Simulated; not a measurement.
# Timings for H2O4: PBE, MP2 and more

H2O4 (SMILES O.O=[O+][O-]) has 6 atoms, and is taken here as neutral and with spin multiplicity 1. A geometry optimisation at the MP2/def2-TZVPP level (152 basis functions) finished in 91 s, on 2 threads of an Intel Xeon Platinum 8375C (Ice Lake).

Neighbour distances at the start: O–O 1.27 to 1.28 Å, O–H 0.98 Å. No bond of normal length joins H2O and O3, which come within 2.04 Å. Geometry optimisations, run with an electronic-structure code.

| Method | Basis | Energy (hartree) | Dipole (D) | Wall time | Hardware | Notes |
| --- | --- | --- | --- | --- | --- | --- |
| PBE-D4 | def2-SVP (66 functions) | −301.33194 | 1.41 | 5.1 s | 2 threads, Intel Xeon 6975P-C (Granite Rapids) |  |
| r²SCAN-D4 | def2-TZVPP (152 functions) | −301.84807 | 1.43 | 45 s | 4 threads, Arm Neoverse N1 |  |
| HF | 6-31G* (64 functions) | −300.27630 | 1.71 | 8.8 s | 2 threads, Intel Xeon 6975P-C (Granite Rapids) |  |
| B3LYP-D4 | def2-TZVPP (152 functions) | −301.98577 | 1.44 | 42 s | 4 threads, Arm Neoverse N1 |  |
| PBE0-D4 | def2-TZVPP (152 functions) | −301.66527 | 1.45 | 16 s | 2 threads, Intel Xeon 6975P-C (Granite Rapids) |  |
| B2PLYP | def2-TZVPP (152 functions) | −301.80278 | – | 2.0 min | 4 threads, Arm Neoverse V2 | 4 frozen orbitals |

No ratio to PBE-D4/def2-SVP is drawn for the higher levels, since the runs differ in hardware or settings.

Neighbour distances at the start: O–O 1.24 Å, O–H 0.96 Å. No bond of normal length joins H2O and O3, which come within 2.52 Å. Geometry optimisation, run with an electronic-structure code. Settings: def2-TZVPP (152 functions). MP2 (4 frozen orbitals) took 91 s on 2 threads of an Intel Xeon Platinum 8375C (Ice Lake). Result: energy −301.45573 hartree, correlation energy −1.04481 hartree.

The MP2/def2-TZVPP run was launched with `dft run input.yaml --threads 2 --pin off --max-ram 5120MiB --backend cpu --events-out ev --progress --plain --runs-dir out`.

Each time is the wall time of a single run on a shared host, where other jobs can slow it. The times of the program are those of a development build of December 2026. Unless noted, its times include a search for a lower state from other starts. The results hold for the settings shown, and need not be converged.
